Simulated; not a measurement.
# The cost of calculations on AlSi2PH6

AlSi2PH6 has 10 atoms, and is taken here as neutral and with spin multiplicity 1. A run at the r²SCAN-D4/def2-SVP level (102 basis functions) finished in 1.1 s, on 2 threads of an Intel Xeon 6975P-C (Granite Rapids).

Neighbour distances include: Si–P 2.12 to 2.25 Å, Al–P 2.62 Å, Al–Si 2.59 Å, Si–H 1.46 to 1.50 Å. Single points, run with an electronic-structure code. Hardware for each run: 2 threads of an Intel Xeon 6975P-C (Granite Rapids).
- r²SCAN-D4 (def2-SVP, 102 functions; no search from other starts): 1.1 s; energy −1165.79472 hartree, HOMO–LUMO gap 1.30 eV
- HF (STO-3G, 42 functions): 0.14 s; energy −1150.44676 hartree

No cost ratio is given, since the runs differ in settings.

The r²SCAN-D4/def2-SVP run was launched with `dft run input.yaml --threads 2 --pin off --max-ram 4350MiB --events-out events.jsonl --progress --plain --runs-dir runs`.

Each time is the wall time of a single run on a host shared with other jobs, which makes it rough. The program was a development build of December 2026, and later builds may differ in speed. Unless noted, its times include a search for a lower state from other starts. The results hold for the settings shown, and need not be converged.
